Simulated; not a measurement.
# What PBEsol and r²SCAN cost for Mg2NiH4

The system is a periodic cell of composition Mg2NiH4. A run at the r²SCAN level (28 atoms, 6×6×6 k mesh) needed 5.1 min, on 8 threads of an Intel Xeon at 2.5 GHz (Skylake/Cascade Lake). Every run below took under ten minutes.

Cell: 28 atoms, space group C2/c, edges of 7.733, 7.733 and 6.407 Å, angles of 110.9°, 110.9° and 48.4°, 9.42 Å³ per atom. Single points, computed with an electronic-structure code. Settings: a 6×6×6 k mesh; no spin polarisation. Each run used 8 threads of an Intel Xeon at 2.5 GHz (Skylake/Cascade Lake).

| Method | Basis | Gap (eV) | Pressure (GPa) | Largest force (eV/Å) | Wall time | Notes |
| --- | --- | --- | --- | --- | --- | --- |
| PBEsol | PAW, 420 eV | 1.48 | – | – | 40 s | started from an earlier run; also analysis of states |
| r²SCAN | PAW, 500 eV | 1.85 | −0.3 | 0.162 | 5.1 min | also forces, stress, bands on a path, DOS, populations and fields on a grid |

No ratio is drawn from the two times, since the runs differ in settings.

The r²SCAN run was launched with `dft run input.yaml --threads 8 --pin off --max-ram 22528MiB --backend cpu --events-out ev --progress --plain --runs-dir out`.

Times are wall-clock times, each measured once on a shared host, where other jobs can slow it. The times of the program are those of a development build of December 2026. Gaps are read on the k mesh, which can miss the band edges. The results hold for the settings shown, and need not be converged.
